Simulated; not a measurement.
# Li4Te2 at 6 levels of theory: results, times and hardware

Li4Te2 has 6 atoms, and is taken here as neutral and with spin multiplicity 1. A run at the CCSD(T)/def2-TZVPP level (176 basis functions) needed 96 s, on 4 threads of an Arm Neoverse V1, building on an earlier run.

Neighbour distances: Li–Te 2.46 to 2.64 Å, Li–Li 2.70 Å. Single points, run with an electronic-structure code. Settings: no search from other starts; core potential; started from an earlier run. Each one ran with 4 threads of an Arm Neoverse V1.

| Method | Basis | Energy (hartree) | Correlation energy (hartree) | HOMO–LUMO gap (eV) | Dipole (D) | Wall time | Notes |
| --- | --- | --- | --- | --- | --- | --- | --- |
| PBE-D4 | def2-TZVP (156 functions) | −566.25973 | – | 2.23 | 0.26 | 1.8 s | also forces |
| r²SCAN-D4 | def2-TZVP (156 functions) | −566.56092 | – | 2.90 | – | 3.3 s |  |
| HF | def2-TZVP (156 functions) | −564.05554 | – | 6.91 | – | 1.6 s |  |
| B3LYP-D4 | def2-TZVP (156 functions) | −566.58275 | – | 3.15 | – | 2.2 s |  |
| PBE0-D4 | def2-TZVP (156 functions) | −566.31980 | – | 3.59 | – | 2.2 s |  |
| CCSD(T) | def2-TZVPP (176 functions) | −565.14022 | −1.08302 | – | – | 96 s | 8 frozen orbitals |

No ratio to PBE-D4/def2-TZVP is drawn for the higher levels, since the runs differ in settings.

The CCSD(T)/def2-TZVPP run was launched with `dft run in.yaml --threads 4 --pin off --events-out ev --progress --plain --max-ram 3916MiB`.

Each time is the wall time of a single run on a shared host, where other jobs can slow it. The program was a development build of December 2026, and later builds may differ in speed. The results hold for the settings shown, and need not be converged.
